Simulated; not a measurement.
# How long does CCSD(T) take for Si2H3S?

Si2H3S (SMILES [SiH2-][SiH]=S) has 6 atoms, and is taken here with a charge of −1 and with spin multiplicity 1. A run at the CCSD(T)/def2-TZVPPD level (198 basis functions) needed 17 s, on 2 threads of an Intel Xeon 6975P-C (Granite Rapids). Every run below took under a minute.

Neighbour distances: Si–S 2.00 Å, Si–Si 2.27 Å, Si–H 1.51 to 1.52 Å. Single points, run with an electronic-structure code. Settings: def2-TZVPPD (198 functions). Hardware for each run: 2 threads of an Intel Xeon 6975P-C (Granite Rapids).

| Method | Energy (hartree) | Correlation energy (hartree) | HOMO–LUMO gap (eV) | Wall time | Notes |
| --- | --- | --- | --- | --- | --- |
| PBE-D4 | −978.60748 | – | – | 1.2 s |  |
| r²SCAN-D4 | −978.98950 | – | – | 2.4 s |  |
| B3LYP-D4 | −979.14116 | – | – | 1.9 s |  |
| PBE0-D4 | −978.68914 | – | 3.74 | 1.9 s |  |
| ωB97M-V | −978.99432 | – | – | 5.5 s |  |
| CCSD(T) | −977.69535 | −0.49646 | – | 17 s | 15 frozen orbitals |

At the same numerical settings on the same kind of machine, r²SCAN-D4 took about 1.9 times as long as PBE-D4, ωB97M-V about 4.4 times and CCSD(T) about 13 times.

The CCSD(T) run was launched with `dft run in.yaml --threads 2 --pin off --events-out ev --progress --plain --max-ram 4352MiB`.

Each time is the wall time of a single run on a shared host, where other jobs can slow it. The program was a development build of December 2026, and later builds may differ in speed. Unless noted, its times include a search for a lower state from other starts. The results hold for the settings shown, and need not be converged.
